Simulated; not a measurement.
What r²SCAN and CCSD(T) cost for C2H3B2F

C2H3B2F (SMILES CB=C=BF) has 8 atoms, and is taken here as neutral and with spin multiplicity 1. A run at the CCSD(T)/def2-SVP level (85 basis functions) took 9.0 s, on 1 thread of an AMD EPYC 7R43 (Zen 3).

Neighbour distances: B–F 1.29 Å, B–C 1.36 to 1.53 Å, C–H 1.10 Å. Single points, computed with an electronic-structure code. Each run used 1 thread of an AMD EPYC 7R43 (Zen 3).

Method   Basis                       Energy (hartree)  Correlation energy (hartree)  Wall time  Notes
MP2      def2-TZVPP (197 functions)  −227.12278        −0.74641                      8.1 s      5 frozen orbitals
CCSD(T)  def2-SVP (85 functions)     −226.76018        −0.65022                      9.0 s      5 frozen orbitals

No ratio is drawn from the two times, since the runs differ in settings.

Another geometry was used too. Neighbour distances: B–F 1.29 Å, B–C 1.36 to 1.54 Å, C–H 1.09 Å. Single point, run with an electronic-structure code. Settings: def2-SVP (85 functions); no search from other starts. r²SCAN-D4 took 3.6 s on 1 thread of an AMD EPYC 7R43 (Zen 3). Result: energy −227.25715 hartree, HOMO–LUMO gap 4.71 eV.

The CCSD(T)/def2-SVP run was launched with:
    dft run input.yaml --threads 1 --pin off --max-ram 2610MiB --events-out events.jsonl --progress --plain --runs-dir runs

Times are wall-clock times, each measured once on a shared host, where other jobs can slow it. The times of the program are those of a development build of December 2026. Unless noted, its times include a search for a lower state from other starts. The results hold for the settings shown, and need not be converged.
